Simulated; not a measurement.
# How long does r²SCAN take for C5H8BrCl?

C5H8BrCl (SMILES ClCC1CCC1Br) has 15 atoms, and is taken here as neutral and with spin multiplicity 1. A run at the r²SCAN-D4/def2-SVP level (160 basis functions) needed 2.9 s, on 4 threads of an Arm Neoverse V1. Every run below took under ten seconds.

Neighbour distances: C–Br 1.95 Å, C–Cl 1.79 Å, C–C 1.52 to 1.54 Å, C–H 1.09 Å. Single points, run with an electronic-structure code. Each one ran with 4 threads of an Arm Neoverse V1.
- r²SCAN-D4 (def2-SVP, 160 functions; no search from other starts): 2.9 s; energy −3228.93227 hartree
- HF (STO-3G, 60 functions): 0.30 s; energy −3190.94545 hartree

No ratio is drawn from the two times, since the runs differ in settings.

The r²SCAN-D4/def2-SVP run was launched with `dft run input.yaml --threads 4 --pin off --max-ram 7830MiB --events-out events.jsonl --progress --plain --runs-dir runs`.

Each time is the wall time of a single run on a shared host, where other jobs can slow it. The times of the program are those of a development build of December 2026. Unless noted, its times include a search for a lower state from other starts. Results belong to these settings; their convergence is not shown here.
